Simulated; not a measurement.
# Timings for ZnSi11HO24: PBE, HSE06 and more

The system is a supercell of composition ZnSi11HO24. A run at the HSE06 level (37 atoms, 1×1×1 shifted k mesh) took 1.8 min, on 8 threads of an Arm Neoverse V2, building on an earlier run. Every run below took under five minutes.

Cell: 37 atoms, edges of 7.454, 7.454 and 10.042 Å, angles of 70.3°, 70.3° and 71.4°, 13.00 Å³ per atom. Single points with forces, run with an electronic-structure code. Settings: a 1×1×1 shifted k mesh; spin-polarised; total moment held. Hardware for each run: 8 threads of an Arm Neoverse V2.
- LDA (plane waves to 420 eV with PAW (an earlier set)): 6.4 s; gap 0.13 eV, largest force 0.598 eV/Å, net moment 1.00 μB
- PBE (plane waves to 550 eV with PAW (an earlier set)): 10 s; gap 0.21 eV, largest force 0.024 eV/Å, net moment 1.00 μB
- r²SCAN (plane waves to 500 eV with PAW (an earlier set)): 15 s; gap 0.36 eV, largest force 0.399 eV/Å, net moment 1.00 μB
- HSE06 (plane waves to 420 eV with PAW (an earlier set); started from an earlier run; also populations, field gradients and analysis of states): 1.8 min; gap 0.99 eV, largest force 0.537 eV/Å, net moment 1.00 μB

No ratio to PBE is drawn for r²SCAN or HSE06, since the runs differ in settings. The gap is 0.86 eV wider with HSE06 than with LDA. At one k point in this cell, the results of HSE06 may be off.

The HSE06 run was launched with `dft run input.yaml --threads 8 --pin off --max-ram 19783MiB --backend cpu --events-out ev --progress --plain --runs-dir out`.

Each time is the wall time of a single run on a host shared with other jobs, which makes it rough. The program was a development build of December 2026, and later builds may differ in speed. With spin, its times can include a search for a lower state. Gaps lie between the cell's highest filled and lowest empty level on the k mesh. The 1×1×1 mesh is coarse, and a denser one would cost more. Results belong to these settings; their convergence is not shown here.
